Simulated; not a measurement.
Timings for AlNH: PBE, CCSD(T) and more

AlNH has 3 atoms, and is taken here with a charge of +1 and with spin multiplicity 5, which need not be its ground state. A run at the CCSD(T)/def2-QZVPP level (157 basis functions) took 12 s, on 4 threads of an Arm Neoverse V1. Every run below took under a minute.

Neighbour distances: Al–N 1.92 Å, Al–H 1.61 Å. Single points, computed with an electronic-structure code.

Method          Basis                       Energy (hartree)  Correlation energy (hartree)  Wall time  Hardware                    Notes
LDA             cc-pVDZ (37 functions)      −295.70924        –                             0.45 s     1 thread, Arm Neoverse V1   unrestricted
PBE             cc-pVDZ (37 functions)      −297.03948        –                             0.75 s     1 thread, Arm Neoverse V1   unrestricted
r²SCAN          cc-pVDZ (37 functions)      −297.19602        –                             1.9 s      1 thread, Arm Neoverse V1   unrestricted
HF              cc-pVDZ (37 functions)      −296.54531        –                             0.30 s     1 thread, Arm Neoverse V1   unrestricted
B3LYP           cc-pVDZ (37 functions)      −297.26637        –                             1.0 s      1 thread, Arm Neoverse V1   unrestricted
PBE0            cc-pVDZ (37 functions)      −297.07004        –                             1.0 s      1 thread, Arm Neoverse V1   unrestricted
ωB97M-V         cc-pVDZ (37 functions)      −297.21049        –                             4.1 s      1 thread, Arm Neoverse V1   unrestricted
PBE-QIDH        cc-pVDZ (37 functions)      −296.96056        –                             1.0 s      1 thread, Arm Neoverse V1   6 frozen orbitals; unrestricted
RPA@PBE         cc-pVDZ (37 functions)      −296.77358        −0.26088                      1.1 s      1 thread, Arm Neoverse V1   6 frozen orbitals; unrestricted
SC-NEVPT2(8,8)  cc-pVDZ (37 functions)      −296.65941        –                             4.8 s      1 thread, Arm Neoverse V1   restricted open-shell
CCSD(T)         cc-pVDZ (37 functions)      −296.68048        −0.13517                      1.1 s      1 thread, Arm Neoverse V1   6 frozen orbitals; unrestricted
CCSD(T)         def2-QZVPP (157 functions)  −296.75374        −0.17591                      12 s       4 threads, Arm Neoverse V1  6 frozen orbitals; unrestricted
CCSDT           cc-pVDZ (37 functions)      −296.68130        −0.13599                      3.6 s      1 thread, Arm Neoverse V1   6 frozen orbitals; unrestricted
CCSDT(Q)        cc-pVDZ (37 functions)      −296.68140        −0.13609                      7.0 s      1 thread, Arm Neoverse V1   6 frozen orbitals; unrestricted
CCSDTQ          6-31G (24 functions)        −296.57451        −0.06927                      15 s       1 thread, Arm Neoverse V2   6 frozen orbitals; unrestricted
full CI         6-31G (24 functions)        −296.57443        –                             11 s       1 thread, Arm Neoverse V2   6 frozen orbitals; restricted open-shell

No ratio to PBE/cc-pVDZ is drawn for the higher levels, because of different hardware or settings or searches for a lower state. CCSDT(Q)/cc-pVDZ lies 0.92 millihartree below CCSD(T)/cc-pVDZ.

The CCSD(T)/def2-QZVPP run was launched with:
    dft run in.yaml --threads 4 --pin off --events-out ev --progress --plain --max-ram 9574MiB

Times are wall-clock times, each measured once on a host shared with other jobs, which makes it rough. The times of the program are those of a development build of December 2026. Unless noted, its times include a search for a lower state from other starts. The results hold for the settings shown, and need not be converged.
